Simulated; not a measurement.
# How long does HSE06 take for Mg63BiO64?

The system is a supercell of composition Mg63BiO64. A run at the HSE06 level (128 atoms, 1×1×1 shifted k mesh) finished in 1.9 min, on one NVIDIA GB300 GPU and 8 threads of an Arm Neoverse V2. Every run below took under five minutes.

Cell: 128 atoms, edges of 11.920 Å, angles of 60°, 9.36 Å³ per atom. Single point with forces, populations and analysis of states, computed with an electronic-structure code. Settings: plane waves to 420 eV with PAW; a 1×1×1 shifted k mesh; spin-polarised; symmetry off. HSE06 took 1.9 min on one NVIDIA GB300 GPU and 8 threads of an Arm Neoverse V2. Result: gap 1.39 eV, largest force 0.208 eV/Å, net moment 1.00 μB.

Starting cell: 128 atoms, edges of 11.920 Å, angles of 60°, 9.36 Å³ per atom. Its atoms' positions may differ from those above. Relaxation of the atoms, run with an electronic-structure code. Further output: populations. Settings: plane waves to 420 eV with PAW; a 1×1×1 shifted k mesh; spin-polarised; symmetry off. PBEsol took 33 s on one NVIDIA GB300 GPU and 8 threads of an Arm Neoverse V2. Result: gap 0.35 eV, net moment 1.00 μB.

The HSE06 run was launched with `dft run in.yaml --threads 8 --pin off --max-ram 118750MiB --runs-dir r --events-out ev --progress --plain --backend cuda --devices 0,`.

Each time is the wall time of a single run on a host shared with other jobs, which makes it rough. Other jobs may have used the GPU too. The times of the program are those of a development build of December 2026. With spin, its times can include a search for a lower state. Gaps lie between the cell's highest filled and lowest empty level on the k mesh. Some runs may not have reached the lowest state. Results belong to these settings; their convergence is not shown here.
